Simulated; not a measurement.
C7H5PS: results and run times by method

C7H5PS (SMILES C#Cc1cpccc1S) has 14 atoms, and is taken here as neutral and with spin multiplicity 1. A run at the CCSD(T)/def2-SVP level (159 basis functions) finished in 1.9 min, on 2 threads of an Arm Neoverse V1. Every run below took under five minutes.

Neighbour distances include: C–S 1.77 Å, C–P 1.74 to 1.75 Å, C–C 1.21 to 1.43 Å, S–H 1.35 Å. Single points, run with an electronic-structure code. Each one ran with 2 threads of an Arm Neoverse V1.

Method   Basis                       Energy (hartree)  Correlation energy (hartree)  Wall time  Notes
MP2      def2-TZVPP (371 functions)  −1007.69322       −1.40960                      38 s       17 frozen orbitals
CCSD(T)  def2-SVP (159 functions)    −1006.98781       −1.25519                      1.9 min    17 frozen orbitals

No ratio is drawn from the two times, since the runs differ in settings.

Another geometry was used too. Neighbour distances include: C–S 1.77 Å, C–P 1.73 to 1.74 Å, C–C 1.20 to 1.42 Å, S–H 1.33 Å. Single point, computed with an electronic-structure code. Settings: def2-SVP (159 functions); no search from other starts. r²SCAN-D4 took 5.7 s on 2 threads of an Arm Neoverse V1. Result: energy −1008.58138 hartree, HOMO–LUMO gap 3.36 eV.

The CCSD(T)/def2-SVP run was launched with:
    dft run input.yaml --threads 2 --pin off --max-ram 5220MiB --events-out events.jsonl --progress --plain --runs-dir runs

Times are wall-clock times, each measured once on a shared host, where other jobs can slow it. The times of the program are those of a development build of December 2026. Unless noted, its times include a search for a lower state from other starts. The results hold for the settings shown, and need not be converged.
